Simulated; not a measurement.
# How long does r²SCAN take for CH2FSe?

CH2FSe has 5 atoms, and is taken here with a charge of +1 and with spin multiplicity 1. A run at the r²SCAN-D4/def2-SVP level (70 basis functions) needed 0.50 s, on 1 thread of an AMD EPYC 9R45 (Zen 5). Every run below took under ten seconds.

Neighbour distances: C–Se 1.60 Å, F–H 0.94 Å, C–H 1.07 Å. No bond of normal length joins CHSe and HF, which come within 2.66 Å. Single points, run with an electronic-structure code. Each run used 1 thread of an AMD EPYC 9R45 (Zen 5).
- r²SCAN-D4 (def2-SVP, 70 functions; no search from other starts): 0.50 s; energy −2539.85045 hartree
- HF (STO-3G, 30 functions): 0.08 s; energy −2509.80260 hartree

No cost ratio is given, since the runs differ in settings.

The r²SCAN-D4/def2-SVP run was launched with `dft run input.yaml --threads 1 --pin off --max-ram 2610MiB --events-out events.jsonl --progress --plain --runs-dir runs`.

Each time is the wall time of a single run on a shared host, where other jobs can slow it. The program was a development build of December 2026, and later builds may differ in speed. Unless noted, its times include a search for a lower state from other starts. Results belong to these settings; their convergence is not shown here.
